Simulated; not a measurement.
# The cost of calculations on S3

S3 has 3 atoms, and is taken here with a charge of −1 and with spin multiplicity 2. A geometry optimisation at the MP2/def2-TZVPPD level (153 basis functions) finished in 48 s, on 2 threads of an Intel Xeon Platinum 8259CL (Cascade Lake).

Neighbour distances: S–S 1.98 Å. Single points, run with an electronic-structure code. Settings: STO-3G (27 functions); unrestricted. Each run used 1 thread of an Arm Neoverse V1.

| Method | Energy (hartree) | Correlation energy (hartree) | Wall time | Notes |
| --- | --- | --- | --- | --- |
| BLYP | −1181.05660 | – | 2.0 s |  |
| PBE | −1180.63408 | – | 2.1 s |  |
| r²SCAN | −1181.14269 | – | 7.8 s |  |
| HF | −1179.33090 | – | 0.86 s |  |
| HSE06 | −1180.77805 | – | 3.0 s |  |
| PBE0 | −1180.79863 | – | 2.4 s |  |
| ωB97M-V | −1181.28781 | – | 32 s |  |
| B2PLYP | −1180.68562 | – | 3.3 s | 15 frozen orbitals |
| MP2 | −1179.38320 | −0.05230 | 1.7 s | 15 frozen orbitals |
| RPA@PBE | −1179.46123 | −0.15094 | 3.6 s | 15 frozen orbitals |
| CCSD(T) | −1179.41018 | −0.07927 | 1.9 s | 15 frozen orbitals |
| CCSDT | −1179.41125 | −0.08035 | 2.2 s | 15 frozen orbitals |
| CCSDT(Q) | −1179.41137 | −0.08046 | 2.5 s | 15 frozen orbitals |
| CCSDTQ | −1179.41129 | −0.08039 | 86 s | 15 frozen orbitals |
| full CI | −1179.41130 | – | 2.8 s | 15 frozen orbitals |

No ratio to PBE is drawn for the higher levels, because of different settings or searches for a lower state. CCSDTQ lies 1.11 millihartree below CCSD(T). The T1 diagnostic reaches 0.064, so coupled cluster is less dependable here than usual.

Neighbour distances at the start: S–S 1.98 Å. Geometry optimisations, computed with an electronic-structure code. Settings: def2-TZVPPD (153 functions); unrestricted.

| Method | Energy (hartree) | Correlation energy (hartree) | Wall time | Hardware | Notes |
| --- | --- | --- | --- | --- | --- |
| PBE-D4 | −1194.20355 | – | 55 s | 2 threads, Intel Xeon at 2.5 GHz (Skylake/Cascade Lake) |  |
| r²SCAN-D4 | −1194.62085 | – | 72 s | 2 threads, Intel Xeon at 2.5 GHz (Skylake/Cascade Lake) |  |
| B3LYP-D4 | −1194.75479 | – | 65 s | 2 threads, Intel Xeon at 2.5 GHz (Skylake/Cascade Lake) |  |
| B2PLYP | −1194.31733 | – | 3.4 min | 2 threads, Intel Xeon at 2.5 GHz (Skylake/Cascade Lake) | 15 frozen orbitals |
| MP2 | −1193.20233 | −0.52375 | 48 s | 2 threads, Intel Xeon Platinum 8259CL (Cascade Lake) | 15 frozen orbitals |

No ratio to PBE-D4 is drawn for the higher levels, because of different hardware or settings or possibly different numbers of steps.

The MP2/def2-TZVPPD run was launched with `dft run input.yaml --threads 2 --pin off --max-ram 5120MiB --backend cpu --events-out ev --progress --plain --runs-dir out`.

Times are wall-clock times, each measured once on a shared host, where other jobs can slow it. The times of the program are those of a development build of December 2026. Unless noted, its times include a search for a lower state from other starts. Results belong to these settings; their convergence is not shown here.
